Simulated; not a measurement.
# CH3NOSn at 11 levels of theory: results, times and hardware

CH3NOSn has 7 atoms, and is taken here as neutral and with spin multiplicity 1. A run at the CCSD(T)/def2-TZVPP level (185 basis functions) finished in 78 s, on 2 threads of an Arm Neoverse V2. Every run below took under five minutes.

Neighbour distances include: Sn–N 2.51 Å, C–O 1.15 Å, C–N 1.22 Å, Sn–H 1.78 Å. Single points, run with an electronic-structure code. Settings: core potential. Hardware for each run: 2 threads of an Arm Neoverse V2.

| Method | Basis | Energy (hartree) | Correlation energy (hartree) | HOMO–LUMO gap (eV) | Dipole (D) | Wall time | Notes |
| --- | --- | --- | --- | --- | --- | --- | --- |
| LDA | def2-TZVPP (185 functions) | −382.55267 | – | 2.26 | – | 1.1 s |  |
| revPBE-D4 | def2-TZVPP (185 functions) | −384.25028 | – | 2.43 | – | 1.7 s |  |
| B97M-V | def2-TZVPP (185 functions) | −384.20456 | – | 2.81 | – | 8.0 s |  |
| r²SCAN-D4 | def2-TZVPP (185 functions) | −384.22432 | – | 2.84 | 2.73 | 4.1 s | also forces |
| HSE06-D4 | def2-TZVPP (185 functions) | −384.03789 | – | 3.45 | – | 2.7 s |  |
| PBE0-D4 | def2-TZVPP (185 functions) | −384.04792 | – | 4.20 | – | 2.4 s |  |
| r²SCAN0-D4 | def2-TZVPP (185 functions) | −384.16413 | – | 4.50 | – | 4.1 s |  |
| B2PLYP | def2-TZVPP (185 functions) | −383.90102 | – | – | – | 4.6 s | 7 frozen orbitals |
| MP2 | def2-QZVPP (343 functions) | −383.48745 | −1.15478 | – | – | 13 s | 7 frozen orbitals |
| RPA@PBE | def2-TZVPP (185 functions) | −383.62379 | −1.35744 | – | – | 4.7 s | 7 frozen orbitals |
| CCSD(T) | def2-TZVPP (185 functions) | −383.26543 | −0.94162 | – | – | 78 s | 7 frozen orbitals |

With matching settings and hardware, B2PLYP/def2-TZVPP took about 4.3 times as long as LDA/def2-TZVPP, RPA@PBE/def2-TZVPP about 4.4 times and CCSD(T)/def2-TZVPP about 74 times. No ratio to LDA/def2-TZVPP is drawn for r²SCAN-D4/def2-TZVPP or MP2/def2-QZVPP, since the runs differ in settings.

The CCSD(T)/def2-TZVPP run was launched with `dft run in.yaml --threads 2 --pin off --events-out ev --progress --plain --max-ram 4352MiB`.

Each time is the wall time of a single run on a shared host, where other jobs can slow it. The program was a development build of December 2026, and later builds may differ in speed. Unless noted, its times include a search for a lower state from other starts. The results hold for the settings shown, and need not be converged.
